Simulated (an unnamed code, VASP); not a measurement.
How long does r²SCAN take for TiH?

The system is a crystal of composition TiH. A relaxation of cell and atoms at the r²SCAN level (2 atoms, 20×20×20 k mesh) needed 15 s in the unnamed code, on 1 thread of an Intel Xeon 6975P-C (Granite Rapids).

Starting cell: 2 atoms, space group Pm-3m, edges of 2.659 Å, angles of 90°, 9.40 Å³ per atom. Relaxation of cell and atoms, run with the unnamed code. Further output: fields on a grid. Settings: plane waves to 500 eV with PAW; a 20×20×20 k mesh; no spin polarisation. r²SCAN took 15 s on 1 thread of an Intel Xeon 6975P-C (Granite Rapids). Result: relaxed volume 9.33 Å³/atom, no gap.

Starting cell: 2 atoms, space group P4/mmm, edges of 2.380, 2.380 and 3.213 Å, angles of 90°, 9.10 Å³ per atom. Relaxation of cell and atoms, computed with VASP 6.6.1. Settings: plane waves to 500 eV with PAW (H, Ti_sv); an 18×18×14 k mesh; no spin polarisation; LDA. Result: relaxed volume 8.72 Å³/atom, no gap.

The r²SCAN run was launched with:
    dft run input.yaml --threads 1 --pin off --max-ram 2560MiB --backend cpu --events-out ev --progress --plain --runs-dir out

Times are wall-clock times, each measured once on a host shared with other jobs, which makes it rough. The unnamed code was a development build of December 2026, and later builds may differ in speed. The results hold for the settings shown, and need not be converged.
